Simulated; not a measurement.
# How long does r²SCAN take for C4H7K?

C4H7K has 12 atoms, and is taken here as neutral and with spin multiplicity 1. A run at the r²SCAN-D4/def2-SVP level (115 basis functions) finished in 2.0 s, on 2 threads of an Arm Neoverse V2. Every run below took under ten seconds.

Neighbour distances: K–C 2.48 Å, C–C 1.21 to 1.52 Å, C–H 1.06 to 1.09 Å. No bond of normal length joins C2HK and C2H6, which come within 2.69 Å. Single points, run with an electronic-structure code. Each run used 2 threads of an Arm Neoverse V2.

| Method | Basis | Energy (hartree) | Wall time | Notes |
| --- | --- | --- | --- | --- |
| r²SCAN-D4 | def2-SVP (115 functions) | −756.14068 | 2.0 s | no search from other starts |
| HF | STO-3G (40 functions) | −746.65329 | 0.16 s |  |

No cost ratio is given, since the runs differ in settings.

The r²SCAN-D4/def2-SVP run was launched with `dft run input.yaml --threads 2 --pin off --max-ram 4350MiB --events-out events.jsonl --progress --plain --runs-dir runs`.

Times are wall-clock times, each measured once on a host shared with other jobs, which makes it rough. The program was a development build of December 2026, and later builds may differ in speed. Unless noted, its times include a search for a lower state from other starts. The results hold for the settings shown, and need not be converged.
